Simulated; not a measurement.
# How long does CCSD(T) take for CH4TeZn?

CH4TeZn (SMILES [CH3][Zn][TeH]) has 7 atoms, and is taken here as neutral and with spin multiplicity 1. A run at the CCSD(T)/def2-TZVPP level (201 basis functions) finished in 63 s, on 4 threads of an Arm Neoverse V2. Every run below took under five minutes.

Neighbour distances: Zn–Te 2.49 Å, Zn–C 1.94 Å, Te–H 1.66 Å, C–H 1.09 Å. Single points, computed with an electronic-structure code. Settings: core potential. Each one ran with 4 threads of an Arm Neoverse V2.

| Method | Basis | Energy (hartree) | Correlation energy (hartree) | HOMO–LUMO gap (eV) | Dipole (D) | Wall time | Notes |
| --- | --- | --- | --- | --- | --- | --- | --- |
| BLYP-D4 | def2-TZVPP (201 functions) | −2087.99570 | – | 3.77 | – | 1.3 s |  |
| revPBE-D4 | def2-TZVPP (201 functions) | −2087.90551 | – | 3.90 | – | 1.2 s |  |
| B97M-V | def2-TZVPP (201 functions) | −2087.61093 | – | 4.15 | – | 5.5 s |  |
| r²SCAN-D4 | def2-TZVPP (201 functions) | −2088.04527 | – | 4.35 | 1.42 | 2.9 s | also forces |
| HSE06-D4 | def2-TZVPP (201 functions) | −2087.68787 | – | 4.87 | – | 2.0 s |  |
| PBE0-D4 | def2-TZVPP (201 functions) | −2087.69419 | – | 5.63 | – | 1.8 s |  |
| r²SCANh-D4 | def2-TZVPP (201 functions) | −2088.01708 | – | 4.99 | – | 3.1 s |  |
| PBE-QIDH | def2-TZVPP (201 functions) | −2087.27483 | – | – | – | 3.2 s | 14 frozen orbitals |
| MP2 | def2-QZVPP (359 functions) | −2086.45658 | −1.36586 | – | – | 8.0 s | 14 frozen orbitals |
| RPA@PBE | def2-TZVPP (201 functions) | −2086.53781 | −1.55259 | – | – | 3.0 s | 14 frozen orbitals |
| CCSD(T) | def2-TZVPP (201 functions) | −2086.18338 | −1.13769 | – | – | 63 s | 14 frozen orbitals |

At the same numerical settings on the same kind of machine, PBE-QIDH/def2-TZVPP took about 2.5 times as long as BLYP-D4/def2-TZVPP, RPA@PBE/def2-TZVPP about 2.3 times and CCSD(T)/def2-TZVPP about 48 times. No ratio to BLYP-D4/def2-TZVPP is drawn for r²SCAN-D4/def2-TZVPP or MP2/def2-QZVPP, since the runs differ in settings.

The CCSD(T)/def2-TZVPP run was launched with `dft run in.yaml --threads 4 --pin off --events-out ev --progress --plain --max-ram 10444MiB`.

Times are wall-clock times, each measured once on a shared host, where other jobs can slow it. The program was a development build of December 2026, and later builds may differ in speed. Unless noted, its times include a search for a lower state from other starts. The results hold for the settings shown, and need not be converged.
